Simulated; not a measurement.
# How long does HSE06 take for TaMo17S36?

The system is a supercell of composition TaMo17S36. A run at the HSE06 level (54 atoms, 1×1×1 shifted k mesh) finished in 73 s, on one NVIDIA H100 GPU and 2 threads of an AMD EPYC 7R13 (Zen 3), building on an earlier run. Every run below took under five minutes.

Cell: 54 atoms, edges of 9.367, 9.367 and 12.083 Å, angles of 90°, 90° and 120°, 17.00 Å³ per atom. Single points with forces, computed with an electronic-structure code. Settings: a 1×1×1 shifted k mesh; spin-polarised; total moment held. Each one ran with one NVIDIA H100 GPU and 2 threads of an AMD EPYC 7R13 (Zen 3).

| Method | Basis | Gap (eV) | Largest force (eV/Å) | Net moment (μB) | Wall time | Notes |
| --- | --- | --- | --- | --- | --- | --- |
| LDA | PAW (an earlier set), 420 eV | 0.05 | 0.402 | 1.00 | 12 s |  |
| PBE | PAW (an earlier set), 550 eV | 0.07 | 0.013 | 1.00 | 3.5 s |  |
| r²SCAN | PAW (an earlier set), 500 eV | 0.13 | 0.252 | 1.00 | 21 s |  |
| HSE06 | PAW (an earlier set), 420 eV | – | 0.580 | – | 73 s | started from an earlier run; also populations, field gradients and analysis of states |

No ratio to PBE is drawn for r²SCAN or HSE06, since the runs differ in settings. At one k point in this cell, the results of HSE06 may be off.

Each time is the wall time of a single run on a shared host, where other jobs can slow it. Other jobs may have used the GPU too. The program was a development build of December 2026, and later builds may differ in speed. With spin, its times can include a search for a lower state. Gaps lie between the cell's highest filled and lowest empty level on the k mesh. The 1×1×1 mesh is coarse, and a denser one would cost more. The results hold for the settings shown, and need not be converged.
